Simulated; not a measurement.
# How long does CCSD(T) take for CH2NSi?

CH2NSi has 5 atoms, and is taken here as neutral and with spin multiplicity 2. A run at the CCSD(T)/def2-TZVPP level (132 basis functions) needed 48 s, on 2 threads of an Arm Neoverse V1. Every run below took under a minute.

Neighbour distances: Si–N 1.60 Å, Si–C 1.85 Å, Si–H 1.49 Å, N–H 1.01 Å. Single points, run with an electronic-structure code. Settings: def2-TZVPP (132 functions); unrestricted. Each one ran with 2 threads of an Arm Neoverse V1.
- PBE-D4: 10 s; energy −383.09609 hartree
- r²SCAN-D4: 31 s; energy −383.28228 hartree
- B3LYP-D4: 11 s; energy −383.38740 hartree
- PBE0-D4: 11 s; energy −383.12225 hartree
- ωB97M-V: 25 s; energy −383.29973 hartree
- CCSD(T) (7 frozen orbitals): 48 s; energy −382.71525 hartree, correlation energy −0.45285 hartree

No ratio to PBE-D4 is drawn for the higher levels, because of different settings or searches for a lower state. ⟨S²⟩ of the unrestricted determinant reaches 1.61, against 0.75 for a pure spin state. The T1 diagnostic reaches 0.055, so coupled cluster is less dependable here than usual.

The CCSD(T) run was launched with `dft run in.yaml --threads 2 --pin off --events-out ev --progress --plain --max-ram 4352MiB`.

Each time is the wall time of a single run on a host shared with other jobs, which makes it rough. The times of the program are those of a development build of December 2026. Unless noted, its times include a search for a lower state from other starts. The results hold for the settings shown, and need not be converged.
